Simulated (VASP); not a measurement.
# What PBE and r²SCAN cost for KPtO3

The system is a crystal of composition KPtO3. A run at the r²SCAN level (5 atoms, 3×3×3 k mesh) needed 32 s in VASP, with 1 MPI rank on an Intel Xeon Platinum 8375C (Ice Lake). Every run below took under five minutes.

Cell: 5 atoms, space group Pm-3m, edges of 4.046 Å, angles of 90°, 13.25 Å³ per atom. Single points, computed with VASP 6.6.1. Settings: no spin polarisation.
- LDA (plane waves to 520 eV with PAW (K_sv, O, Pt); 3×3×3 mesh): 7.1 s with 1 MPI rank on an Intel Xeon Platinum 8375C (Ice Lake); no gap, pressure −9.3 GPa
- PBE (plane waves to 520 eV with PAW (K_sv, O, Pt); 3×3×3 mesh; also fields on a grid): 9.6 s with 1 MPI rank on an Intel Xeon Platinum 8375C (Ice Lake); no gap, pressure 1.2 GPa
- r²SCAN (plane waves to 520 eV with PAW (K_sv, O, Pt); 3×3×3 mesh): 32 s with 1 MPI rank on an Intel Xeon Platinum 8375C (Ice Lake); no gap, pressure −4.7 GPa
- r²SCAN (plane waves to 660 eV with PAW (K_sv, O, Pt); 6×6×6 mesh): 3.6 min with 1 MPI rank on an AMD EPYC (Zen 4); no gap, pressure −7.3 GPa

With matching settings and hardware, r²SCAN (3×3×3 mesh) took about 4.6 times as long as LDA. No ratio to LDA is drawn for r²SCAN (6×6×6 mesh), since the runs differ in hardware and settings. The times of r²SCAN (3×3×3 mesh) and r²SCAN (6×6×6 mesh) include a first step with PBE, which took 7.4 s and 48 s.

Each step of the r²SCAN (3×3×3 mesh) run was launched with `mpirun -np 1 vasp_std > vasp.out`.

Times are wall-clock times, each measured once on a shared host, where other jobs can slow it. The 3×3×3 mesh is coarse, and a denser one would cost more. The results hold for the settings shown, and need not be converged.
